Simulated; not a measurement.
# Timings for GeAsNH8: PBE, CCSD(T) and more

GeAsNH8 has 11 atoms, and is taken here as neutral and with spin multiplicity 1. A run at the CCSD(T)/def2-TZVPP level (239 basis functions) needed 2.2 min, on 8 threads of an Arm Neoverse V1. Every run below took under five minutes.

Neighbour distances: Ge–As 2.42 Å, As–H 1.52 to 1.53 Å, Ge–H 1.54 Å, N–H 1.01 Å. No bond of normal length joins GeAsH5 and NH3, which come within 3.05 Å. The geometry need not be a minimum. Single points, computed with an electronic-structure code. Hardware for each run: 8 threads of an Arm Neoverse V1.

| Method | Basis | Energy (hartree) | Correlation energy (hartree) | HOMO–LUMO gap (eV) | Wall time | Notes |
| --- | --- | --- | --- | --- | --- | --- |
| LDA | def2-TZVPP (239 functions) | −4365.49184 | – | – | 0.85 s |  |
| PBE-D4 | def2-TZVPP (239 functions) | −4371.73816 | – | – | 1.3 s |  |
| B97M-V | def2-TZVPP (239 functions) | −4371.65993 | – | – | 5.5 s |  |
| r²SCAN-D4 | def2-TZVPP (239 functions) | −4372.41528 | – | – | 2.7 s |  |
| HF | STO-3G (49 functions) | −4319.42493 | – | – | 0.15 s |  |
| B3LYP-D4 | def2-TZVPP (239 functions) | −4372.58005 | – | – | 1.8 s |  |
| PBE0-D4 | def2-TZVPP (239 functions) | −4371.86796 | – | 7.29 | 2.1 s |  |
| ωB97M-V | def2-TZVPP (239 functions) | −4372.17456 | – | – | 6.0 s |  |
| B2PLYP | def2-TZVPP (239 functions) | −4371.67087 | – | – | 3.5 s | 19 frozen orbitals |
| MP2 | def2-QZVPP (475 functions) | −4370.13541 | −1.34814 | – | 20 s | 19 frozen orbitals |
| RPA@PBE | def2-TZVPP (239 functions) | −4369.91709 | −1.28191 | – | 3.3 s | 19 frozen orbitals |
| CCSD(T) | def2-TZVPP (239 functions) | −4369.54643 | −0.84938 | – | 2.2 min | 19 frozen orbitals |

With matching settings and hardware, B2PLYP/def2-TZVPP took about 2.7 times as long as PBE-D4/def2-TZVPP, RPA@PBE/def2-TZVPP about 2.5 times and CCSD(T)/def2-TZVPP about 100 times. No ratio to PBE-D4/def2-TZVPP is drawn for MP2/def2-QZVPP, since the runs differ in settings.

The CCSD(T)/def2-TZVPP run was launched with `dft run in.yaml --threads 8 --pin off --events-out ev --progress --plain --max-ram 19148MiB`.

Each time is the wall time of a single run on a shared host, where other jobs can slow it. The program was a development build of December 2026, and later builds may differ in speed. Unless noted, its times include a search for a lower state from other starts. The results hold for the settings shown, and need not be converged.
